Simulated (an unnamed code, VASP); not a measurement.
# What r²SCAN cost for W19Co

The system is a slab of composition W19Co. A relaxation of the atoms at the r²SCAN+rVV10 level (20 atoms, 8×8×1 k mesh) took 53 s in the unnamed code, on one NVIDIA H100 GPU and 2 threads of an AMD EPYC 7R13 (Zen 3).

Starting cell: 20 atoms, edges of 5.475, 5.475 and 20.941 Å, angles of 90°, 90° and 109.5°. Relaxation of the atoms, computed with the unnamed code. Further output: populations. Settings: plane waves to 500 eV with PAW (an earlier set); an 8×8×1 k mesh; spin-polarised. r²SCAN+rVV10 took 53 s on one NVIDIA H100 GPU and 2 threads of an AMD EPYC 7R13 (Zen 3). Result: no gap, net moment 2.44 μB.

Another structure of this composition: 20 atoms, edges of 5.432, 5.432 and 20.870 Å, angles of 90°, 90° and 109.5°. Single point with forces and stress, run with VASP 6.6.1. Settings: plane waves to 520 eV with PAW (Co, W_sv); an 8×8×1 k mesh; no spin polarisation; LDA. Result: no gap, largest force 0.110 eV/Å.

Each time is the wall time of a single run on a shared host, where other jobs can slow it. Other jobs may have used the GPU too. The unnamed code was a development build of December 2026, and later builds may differ in speed. With spin, its times can include a search for a lower state. Some runs may not have reached the lowest state. The results hold for the settings shown, and need not be converged.
